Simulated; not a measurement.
# The cost of calculations on CLiO3

CLiO3 has 5 atoms, and is taken here with a charge of −1 and with spin multiplicity 1. A run at the CCSD(T)/def2-SVPD level (101 basis functions) finished in 18 s, on 1 thread of an AMD EPYC (Zen 3). Every run below took under a minute.

Neighbour distances: C–O 1.24 to 1.33 Å, Li–O 1.76 Å, Li–C 2.08 Å. Single points, computed with an electronic-structure code. Each one ran with 1 thread of an AMD EPYC (Zen 3).
- PBE0 (def2-TZVPD, 174 functions; also forces): 9.6 s; energy −271.24135 hartree, HOMO–LUMO gap 3.00 eV
- MP2 (def2-TZVPPD, 179 functions; 4 frozen orbitals): 9.3 s; energy −271.03191 hartree, correlation energy −0.91048 hartree
- CCSD(T) (def2-SVPD, 101 functions; 4 frozen orbitals): 18 s; energy −270.57144 hartree, correlation energy −0.75354 hartree

No ratio to PBE0/def2-TZVPD is drawn for MP2/def2-TZVPPD or CCSD(T)/def2-SVPD, since the runs differ in settings.

Another geometry was used too. Neighbour distances: C–O 1.23 to 1.31 Å, Li–O 1.71 Å, Li–C 2.02 Å. Single point, run with an electronic-structure code. Settings: def2-SVPD (101 functions); no search from other starts. r²SCAN-D4 took 5.1 s on 1 thread of an AMD EPYC (Zen 3). Result: energy −271.10864 hartree.

The CCSD(T)/def2-SVPD run was launched with `dft run input.yaml --threads 1 --pin off --max-ram 2610MiB --events-out events.jsonl --progress --plain --runs-dir runs`.

Times are wall-clock times, each measured once on a shared host, where other jobs can slow it. The times of the program are those of a development build of December 2026. Unless noted, its times include a search for a lower state from other starts. The results hold for the settings shown, and need not be converged.
